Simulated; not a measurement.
# Timings for PdAl4Si: PBE and r²SCAN

The system is a crystal of composition PdAl4Si. A run at the r²SCAN level (6 atoms, 9×9×10 k mesh) needed 69 s, on 2 threads of an Arm Neoverse V2. Every run below took under five minutes.

Cell: 6 atoms, space group R-3m, edges of 4.245, 4.245 and 7.316 Å, angles of 73.1°, 73.1° and 60°, 17.93 Å³ per atom. Single points with forces, stress, Bader charges and fields on a grid, run with an electronic-structure code. Settings: plane waves to 500 eV with PAW; a 9×9×10 k mesh; no spin polarisation. Each one ran with 2 threads of an Arm Neoverse V2.

| Method | Gap (eV) | Pressure (GPa) | Largest force (eV/Å) | Wall time |
| --- | --- | --- | --- | --- |
| PBE | none | −0.2 | 0.090 | 52 s |
| r²SCAN | none | −2.4 | 0.146 | 69 s |

No ratio is drawn from the two times, since the runs differ in settings.

The r²SCAN run was launched with `dft run input.yaml --threads 2 --pin off --max-ram 4096MiB --backend cpu --events-out ev --progress --plain --runs-dir out`.

Each time is the wall time of a single run on a host shared with other jobs, which makes it rough. The program was a development build of December 2026, and later builds may differ in speed. The results hold for the settings shown, and need not be converged.
